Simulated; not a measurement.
# The cost of calculations on C3H3CuO

C3H3CuO has 8 atoms, and is taken here with a charge of +1 and with spin multiplicity 2. A run at the PBE0-D4/def2-TZVP level (187 basis functions) took 10 s, on 4 threads of an Arm Neoverse V2, building on an earlier run. Every run below took under a minute.

Neighbour distances: Cu–C 1.81 to 1.89 Å, C–O 1.14 Å, C–C 1.35 Å, C–H 1.10 Å. Single points, computed with an electronic-structure code. Settings: def2-TZVP (187 functions); unrestricted; no search from other starts; started from an earlier run. Hardware for each run: 4 threads of an Arm Neoverse V2.

| Method | Energy (hartree) | Wall time |
| --- | --- | --- |
| PBE-D4 | −1831.14248 | 6.5 s |
| r²SCAN-D4 | −1831.48880 | 15 s |
| PBE0-D4 | −1831.12881 | 10 s |

No ratio to PBE-D4 is drawn for r²SCAN-D4 or PBE0-D4, because of a start from an earlier run.

The PBE0-D4 run was launched with `dft run in.yaml --threads 4 --pin off --events-out ev --progress --plain --max-ram 3916MiB`.

Times are wall-clock times, each measured once on a host shared with other jobs, which makes it rough. The times of the program are those of a development build of December 2026. Results belong to these settings; their convergence is not shown here.
